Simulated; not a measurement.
# CH3AlCl2: results and run times by method

CH3AlCl2 has 7 atoms, and is taken here as neutral and with spin multiplicity 1. A run at the CCSD(T)/def2-TZVPP level (199 basis functions) finished in 65 s, on 2 threads of an Arm Neoverse V1. Every run below took under five minutes.

Neighbour distances include: Al–Cl 2.10 to 2.46 Å, C–Cl 1.85 Å, Al–C 1.95 Å, Al–H 1.57 Å. Single points, computed with an electronic-structure code. Hardware for each run: 2 threads of an Arm Neoverse V1.

| Method | Basis | Energy (hartree) | Correlation energy (hartree) | HOMO–LUMO gap (eV) | Dipole (D) | Wall time | Notes |
| --- | --- | --- | --- | --- | --- | --- | --- |
| BLYP-D4 | def2-TZVPP (199 functions) | −1202.84618 | – | 5.15 | – | 2.6 s |  |
| revPBE-D4 | def2-TZVPP (199 functions) | −1202.64094 | – | 5.22 | – | 2.4 s |  |
| B97M-V | def2-TZVPP (199 functions) | −1202.56867 | – | 5.82 | – | 12 s |  |
| r²SCAN-D4 | def2-TZVPP (199 functions) | −1202.75129 | – | 5.79 | 2.40 | 6.5 s | also forces |
| HSE06-D4 | def2-TZVPP (199 functions) | −1202.37479 | – | 6.64 | – | 4.3 s |  |
| LC-ωPBE | def2-TZVPP (199 functions) | −1202.50041 | – | 12.29 | – | 3.2 s |  |
| PBE0-D4 | def2-TZVPP (199 functions) | −1202.39898 | – | 7.41 | – | 3.9 s |  |
| PBE-QIDH | def2-TZVPP (199 functions) | −1202.13477 | – | – | – | 6.5 s | 16 frozen orbitals |
| MP2 | def2-QZVPP (357 functions) | −1201.37163 | −0.68436 | – | – | 20 s | 16 frozen orbitals |
| RPA@PBE | def2-TZVPP (199 functions) | −1201.66772 | −1.06245 | – | – | 5.0 s | 16 frozen orbitals |
| CCSD(T) | def2-TZVPP (199 functions) | −1201.35954 | −0.70666 | – | – | 65 s | 16 frozen orbitals |

At the same numerical settings on the same kind of machine, PBE-QIDH/def2-TZVPP took about 2.5 times as long as BLYP-D4/def2-TZVPP, RPA@PBE/def2-TZVPP about 1.9 times and CCSD(T)/def2-TZVPP about 25 times. No ratio to BLYP-D4/def2-TZVPP is drawn for r²SCAN-D4/def2-TZVPP or MP2/def2-QZVPP, since the runs differ in settings.

The CCSD(T)/def2-TZVPP run was launched with `dft run in.yaml --threads 2 --pin off --events-out ev --progress --plain --max-ram 4352MiB`.

Each time is the wall time of a single run on a host shared with other jobs, which makes it rough. The times of the program are those of a development build of December 2026. Unless noted, its times include a search for a lower state from other starts. The results hold for the settings shown, and need not be converged.
